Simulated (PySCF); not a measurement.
# C6H4F4 at 2 levels of theory: results, times and hardware

C6H4F4 (SMILES C=CC(=CF)C(F)=C(F)F) has 14 atoms, and is taken here as neutral and with spin multiplicity 1. An NMR calculation at the PBE0/pcSseg-1 level (190 basis functions) needed 23 s in PySCF, on 1 thread of an Arm Neoverse V2.

Neighbour distances: C–F 1.32 to 1.35 Å, C–C 1.33 to 1.47 Å, C–H 1.08 Å. NMR calculations with field gradients, computed with PySCF 2.14.0 (with in-house routines). Settings: pcSseg-1 (190 functions); density fitting. Each run used 1 thread of an Arm Neoverse V2.
- PBE0: 23 s; mean C shielding 46.2 ppm, mean H shielding 25.43 ppm, HOMO–LUMO gap 5.67 eV
- mPW1PW91 (continuum solvent, chloroform): 24 s; mean C shielding 45.0 ppm, mean H shielding 25.31 ppm, HOMO–LUMO gap 5.71 eV

No ratio is drawn from the two times, since the runs differ in settings.

Times are wall-clock times, each measured once on a host shared with other jobs, which makes it rough. Results belong to these settings; their convergence is not shown here.
